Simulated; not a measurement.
# AgZn3TlN3: results and run times by method

The system is a crystal of composition AgZn3TlN3. A run at the r²SCAN level (16 atoms, 6×6×4 k mesh) finished in 2.2 min, on 1 thread of an AMD EPYC 7R43 (Zen 3). Every run below took under five minutes.

Cell: 16 atoms, space group Cmme, edges of 5.306, 5.306 and 8.699 Å, angles of 90°, 90° and 92.8°, 15.29 Å³ per atom. Single points with forces and stress, computed with an electronic-structure code. Settings: no spin polarisation. Each run used 1 thread of an AMD EPYC 7R43 (Zen 3).
- PBE (plane waves to 420 eV with PAW; 4×4×4 mesh): 36 s; no gap, pressure 0.0 GPa, largest force 0.014 eV/Å
- r²SCAN (plane waves to 500 eV with PAW; 6×6×4 mesh): 2.2 min; no gap, pressure −3.7 GPa, largest force 0.223 eV/Å

No ratio is drawn from the two times, since the runs differ in settings.

The r²SCAN run was launched with `dft run input.yaml --threads 1 --pin off --max-ram 2560MiB --backend cpu --events-out ev --progress --plain --runs-dir out`.

Each time is the wall time of a single run on a host shared with other jobs, which makes it rough. The times of the program are those of a development build of December 2026. The results hold for the settings shown, and need not be converged.
